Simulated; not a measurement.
# How long does CCSD(T) take for C2H7CuSi?

C2H7CuSi (SMILES C[SiH+][Cu-][CH3]) has 11 atoms, and is taken here as neutral and with spin multiplicity 1. A run at the CCSD(T)/def2-SVP level (112 basis functions) finished in 11 s, on 2 threads of an Intel Xeon 6975P-C (Granite Rapids). Every run below took under a minute.

Neighbour distances include: Cu–Si 2.22 Å, Cu–C 1.94 Å, Si–C 1.89 Å, Si–H 1.51 Å. Single points, computed with an electronic-structure code. Hardware for each run: 2 threads of an Intel Xeon 6975P-C (Granite Rapids).
- PBE0 (def2-TZVPD, 228 functions; also forces): 5.1 s; energy −2009.96775 hartree, HOMO–LUMO gap 3.13 eV, dipole 3.22 D
- MP2 (def2-TZVPP, 266 functions; 12 frozen orbitals): 5.7 s; energy −2009.02811 hartree, correlation energy −1.39461 hartree
- CCSD(T) (def2-SVP, 112 functions; 12 frozen orbitals): 11 s; energy −2008.06634 hartree, correlation energy −0.85271 hartree

No ratio to PBE0/def2-TZVPD is drawn for MP2/def2-TZVPP or CCSD(T)/def2-SVP, since the runs differ in settings.

Another geometry was used too. Neighbour distances include: Cu–Si 2.25 Å, Cu–C 2.03 Å, Si–C 1.93 Å, Si–H 1.50 Å. Single point, computed with an electronic-structure code. Settings: def2-SVP (112 functions); no search from other starts. r²SCAN-D4 took 1.1 s on 2 threads of an Intel Xeon 6975P-C (Granite Rapids). Result: energy −2009.91072 hartree, HOMO–LUMO gap 0.93 eV.

The CCSD(T)/def2-SVP run was launched with `dft run input.yaml --threads 2 --pin off --max-ram 4350MiB --events-out events.jsonl --progress --plain --runs-dir runs`.

Times are wall-clock times, each measured once on a shared host, where other jobs can slow it. The times of the program are those of a development build of December 2026. Unless noted, its times include a search for a lower state from other starts. The results hold for the settings shown, and need not be converged.
